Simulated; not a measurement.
# The cost of calculations on Mg2Si3

Mg2Si3 has 5 atoms, and is taken here with a charge of +1 and with spin multiplicity 2. A run at the CCSD(T)/def2-TZVPP level (190 basis functions) took 7.4 min, on 4 threads of an Arm Neoverse V2, building on an earlier run. Every run below took under ten minutes.

Neighbour distances: Si–Si 2.24 Å, Mg–Si 2.64 to 2.68 Å. Single points, computed with an electronic-structure code. Settings: unrestricted; no search from other starts; started from an earlier run. Hardware for each run: 4 threads of an Arm Neoverse V2.

| Method | Basis | Energy (hartree) | Correlation energy (hartree) | Wall time | Notes |
| --- | --- | --- | --- | --- | --- |
| LDA | def2-TZVP (175 functions) | −1263.05310 | – | 1.4 s |  |
| PBE-D4 | def2-TZVP (175 functions) | −1267.71727 | – | 3.3 s | also forces |
| r²SCAN-D4 | def2-TZVP (175 functions) | −1268.24656 | – | 8.5 s |  |
| HF | def2-TZVP (175 functions) | −1265.75223 | – | 9.0 s |  |
| PBE0-D4 | def2-TZVP (175 functions) | −1267.81367 | – | 4.6 s |  |
| r²SCANh-D4 | def2-TZVP (175 functions) | −1268.23344 | – | 11 s |  |
| MP2 | def2-TZVP (175 functions) | −1266.43029 | −0.67803 | 4.8 s | 17 frozen orbitals |
| CCSD(T) | def2-TZVPP (190 functions) | −1266.51064 | −0.75827 | 7.4 min | 17 frozen orbitals |

No ratio to PBE-D4/def2-TZVP is drawn for the higher levels, since the runs differ in settings. ⟨S²⟩ of the unrestricted determinant reaches 1.06, against 0.75 for a pure spin state.

The CCSD(T)/def2-TZVPP run was launched with `dft run in.yaml --threads 4 --pin off --events-out ev --progress --plain --max-ram 4787MiB`.

Each time is the wall time of a single run on a host shared with other jobs, which makes it rough. The program was a development build of December 2026, and later builds may differ in speed. The results hold for the settings shown, and need not be converged.
